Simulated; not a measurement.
# What PBEsol and HSE06 cost for AgAl47O72

The system is a supercell of composition AgAl47O72 with a charge of −2 per cell. A run at the HSE06 level (120 atoms, 1×1×1 shifted k mesh) needed 22 s, on one NVIDIA GB200 GPU and 8 threads of an Arm Neoverse V2.

Cell: 120 atoms, edges of 9.548, 9.548 and 13.014 Å, angles of 90°, 90° and 120°, 8.56 Å³ per atom. Single point with forces, populations and analysis of states, computed with an electronic-structure code. Settings: plane waves to 420 eV with PAW; a 1×1×1 shifted k mesh; no spin polarisation; symmetry off. HSE06 took 22 s on one NVIDIA GB200 GPU and 8 threads of an Arm Neoverse V2. Result: gap 6.44 eV, largest force 0.236 eV/Å.

Starting cell: 120 atoms, edges of 9.548, 9.548 and 13.014 Å, angles of 90°, 90° and 120°, 8.56 Å³ per atom. Its atoms' positions may differ from those above. Relaxation of the atoms, run with an electronic-structure code. Further output: populations. Settings: plane waves to 420 eV with PAW; a 1×1×1 shifted k mesh; no spin polarisation; symmetry off. PBEsol took 8.0 s on one NVIDIA GB200 GPU and 8 threads of an Arm Neoverse V2. Result: gap 4.51 eV.

The HSE06 run was launched with `dft run in.yaml --threads 8 --pin off --max-ram 118750MiB --runs-dir r --events-out ev --progress --plain --backend cuda --devices 0, --max-vram 170GiB`.

Each time is the wall time of a single run on a host shared with other jobs, which makes it rough. Other jobs may have used the GPU too. The times of the program are those of a development build of December 2026. Gaps lie between the cell's highest filled and lowest empty level on the k mesh. The 1×1×1 mesh is coarse, and a denser one would cost more. The results hold for the settings shown, and need not be converged.
